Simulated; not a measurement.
# How long does HSE06 take for Si12C12H?

The system is a supercell of composition Si12C12H with a charge of −1 per cell. A run at the HSE06 level (25 atoms, 1×1×1 shifted k mesh) took 5.3 s, on one NVIDIA H100 GPU and 4 threads of an AMD EPYC 7R13 (Zen 3).

Cell: 25 atoms, edges of 6.162, 6.162 and 9.242 Å, angles of 60°, 9.92 Å³ per atom. Single points with forces, populations and analysis of states, run with an electronic-structure code. Settings: a 1×1×1 shifted k mesh; no spin polarisation; symmetry off.

| Method | Basis | Gap (eV) | Largest force (eV/Å) | Wall time | Hardware |
| --- | --- | --- | --- | --- | --- |
| r²SCAN | PAW, 500 eV | 2.72 | 0.287 | 5.0 s | 4 threads, AMD EPYC 7R13 (Zen 3) |
| HSE06 | PAW, 420 eV | – | 0.226 | 5.3 s | 1 × NVIDIA H100 + 4 threads, AMD EPYC 7R13 (Zen 3) |

No cost ratio is given, since the runs differ in hardware and settings. At one k point in this cell, the results of HSE06 may be off.

The HSE06 run was launched with `dft run in.yaml --threads 4 --pin off --max-ram 42750MiB --runs-dir r --events-out ev --progress --plain --backend cuda --devices 0, --max-vram 37GiB`.

Times are wall-clock times, each measured once on a host shared with other jobs, which makes it rough. Other jobs may have used the GPU too. The program was a development build of December 2026, and later builds may differ in speed. Gaps lie between the cell's highest filled and lowest empty level on the k mesh. The 1×1×1 mesh is coarse, and a denser one would cost more. Results belong to these settings; their convergence is not shown here.
